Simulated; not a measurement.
# What HF and r²SCAN cost for CH6FInOSi

CH6FInOSi (SMILES [CH3][InH][SiH](O)F) has 11 atoms, and is taken here as neutral and with spin multiplicity 1. A run at the r²SCAN-D4/def2-SVP level (116 basis functions) finished in 1.2 s, on 2 threads of an Intel Xeon 6975P-C (Granite Rapids).

Neighbour distances include: In–Si 2.59 Å, In–C 2.24 Å, Si–F 1.63 Å, Si–O 1.63 Å. Single points, run with an electronic-structure code. Each run used 2 threads of an Intel Xeon 6975P-C (Granite Rapids).

| Method | Basis | Energy (hartree) | HOMO–LUMO gap (eV) | Wall time | Notes |
| --- | --- | --- | --- | --- | --- |
| r²SCAN-D4 | def2-SVP (116 functions) | −696.15582 | 3.89 | 1.2 s | no search from other starts; core potential |
| HF | STO-3G (57 functions) | −6181.28660 | – | 0.38 s |  |

No cost ratio is given, since the runs differ in settings.

The r²SCAN-D4/def2-SVP run was launched with `dft run input.yaml --threads 2 --pin off --max-ram 4350MiB --events-out events.jsonl --progress --plain --runs-dir runs`.

Each time is the wall time of a single run on a host shared with other jobs, which makes it rough. The times of the program are those of a development build of December 2026. Unless noted, its times include a search for a lower state from other starts. The results hold for the settings shown, and need not be converged.
